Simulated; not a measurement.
# C4H5BBrN: results and run times by method

C4H5BBrN (SMILES Bc1c[nH]c(Br)c1) has 12 atoms, and is taken here as neutral and with spin multiplicity 1. A run at the r²SCAN-D4/def2-SVP level (141 basis functions) took 4.5 s, on 2 threads of an Intel Xeon at 2.5 GHz (Skylake/Cascade Lake). Every run below took under ten seconds.

Neighbour distances include: C–Br 1.88 Å, C–N 1.35 to 1.37 Å, C–C 1.36 to 1.43 Å, B–C 1.53 Å. Single points, computed with an electronic-structure code. Each run used 2 threads of an Intel Xeon at 2.5 GHz (Skylake/Cascade Lake).
- r²SCAN-D4 (def2-SVP, 141 functions; no search from other starts): 4.5 s; energy −2808.53784 hartree, HOMO–LUMO gap 3.73 eV
- HF (STO-3G, 53 functions): 0.93 s; energy −2775.28085 hartree

No ratio is drawn from the two times, since the runs differ in settings.

The r²SCAN-D4/def2-SVP run was launched with `dft run input.yaml --threads 2 --pin off --max-ram 5220MiB --events-out events.jsonl --progress --plain --runs-dir runs`.

Each time is the wall time of a single run on a shared host, where other jobs can slow it. The program was a development build of December 2026, and later builds may differ in speed. Unless noted, its times include a search for a lower state from other starts. Results belong to these settings; their convergence is not shown here.
